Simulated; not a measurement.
# Timings for MgMn2P2H4O10: PBE and r²SCAN

The system is a periodic cell of composition MgMn2P2H4O10. A run at the r²SCAN level (19 atoms, 5×4×3 k mesh) took 5.2 min, on 2 threads of an Arm Neoverse V1.

Cell: 19 atoms, space group P1, edges of 5.308, 5.523 and 7.823 Å, angles of 102.6°, 106.9° and 98.5°, 10.98 Å³ per atom. Single points with forces, stress, populations and field gradients, run with an electronic-structure code. Settings: a 5×4×3 k mesh; spin-polarised. Each run used 2 threads of an Arm Neoverse V1.
- PBE+U (plane waves to 420 eV with PAW; U = 4.9 eV on Mn): 2.5 min; gap 3.68 eV, pressure 1.1 GPa, largest force 0.160 eV/Å
- r²SCAN (plane waves to 500 eV with PAW): 5.2 min; gap 3.05 eV, pressure −4.6 GPa, largest force 0.507 eV/Å

No ratio is drawn from the two times, since the runs differ in settings.

The r²SCAN run was launched with `dft run input.yaml --threads 2 --pin off --max-ram 5120MiB --backend cpu --events-out ev --progress --plain --runs-dir out`.

Each time is the wall time of a single run on a shared host, where other jobs can slow it. The program was a development build of December 2026, and later builds may differ in speed. With spin, its times can include a search for a lower state. Gaps are read on the k mesh, which can miss the band edges. Results belong to these settings; their convergence is not shown here.
